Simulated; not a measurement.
# How long does PBE0 take for Sn3Si2?

Sn3Si2 has 5 atoms, and is taken here with a charge of −1 and with spin multiplicity 2. A run at the PBE0-D4/def2-TZVPD level (254 basis functions) took 47 s, on 4 threads of an Arm Neoverse V2. Every run below took under a minute.

Neighbour distances: Sn–Sn 2.84 Å, Sn–Si 2.57 to 2.62 Å, Si–Si 2.30 Å. Single points, run with an electronic-structure code. Settings: def2-TZVPD (254 functions); unrestricted; no search from other starts; core potential. Each one ran with 4 threads of an Arm Neoverse V2.

| Method | Energy (hartree) | Wall time | Notes |
| --- | --- | --- | --- |
| PBE-D4 | −1221.78291 | 14 s | started from an earlier run |
| r²SCAN-D4 | −1222.24020 | 57 s | started from an earlier run |
| PBE0-D4 | −1221.83839 | 47 s |  |

No ratio to PBE-D4 is drawn for r²SCAN-D4 or PBE0-D4, because of different settings or a start from an earlier run. The highest filled level lies above zero in at least one run, where the extra charge is then held only by the finite basis.

The PBE0-D4 run was launched with `dft run in.yaml --threads 4 --pin off --events-out ev --progress --plain --max-ram 4787MiB`.

Times are wall-clock times, each measured once on a host shared with other jobs, which makes it rough. The times of the program are those of a development build of December 2026. The results hold for the settings shown, and need not be converged.
